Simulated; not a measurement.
# The cost of calculations on Ga32N33

The system is a supercell of composition Ga32N33 with a charge of −1 per cell. A run at the HSE06 level (65 atoms, 1×1×1 shifted k mesh) finished in 22 s, on one NVIDIA GB300 GPU and 8 threads of an Arm Neoverse V2. Every run below took under a minute.

Cell: 65 atoms, edges of 8.996 Å, angles of 90°, 11.20 Å³ per atom. Single point with forces, populations and analysis of states, run with an electronic-structure code. Settings: plane waves to 420 eV with PAW; a 1×1×1 shifted k mesh; no spin polarisation; symmetry off. HSE06 took 22 s on one NVIDIA GB300 GPU and 8 threads of an Arm Neoverse V2. Result: gap 2.67 eV, largest force 0.200 eV/Å.

Starting cell: 65 atoms, edges of 8.996 Å, angles of 90°, 11.20 Å³ per atom. Its atoms' positions may differ from those above. Relaxation of the atoms, run with an electronic-structure code. Further output: populations. Settings: plane waves to 420 eV with PAW; a 1×1×1 shifted k mesh; no spin polarisation; symmetry off. PBEsol took 9.8 s on one NVIDIA GB300 GPU and 8 threads of an Arm Neoverse V2. Result: gap 1.48 eV.

The HSE06 run was launched with `dft run in.yaml --threads 8 --pin off --max-ram 118750MiB --runs-dir r --events-out ev --progress --plain --backend cuda --devices 0,`.

Each time is the wall time of a single run on a shared host, where other jobs can slow it. Other jobs may have used the GPU too. The program was a development build of December 2026, and later builds may differ in speed. Gaps lie between the cell's highest filled and lowest empty level on the k mesh. The 1×1×1 mesh is coarse, and a denser one would cost more. The results hold for the settings shown, and need not be converged.
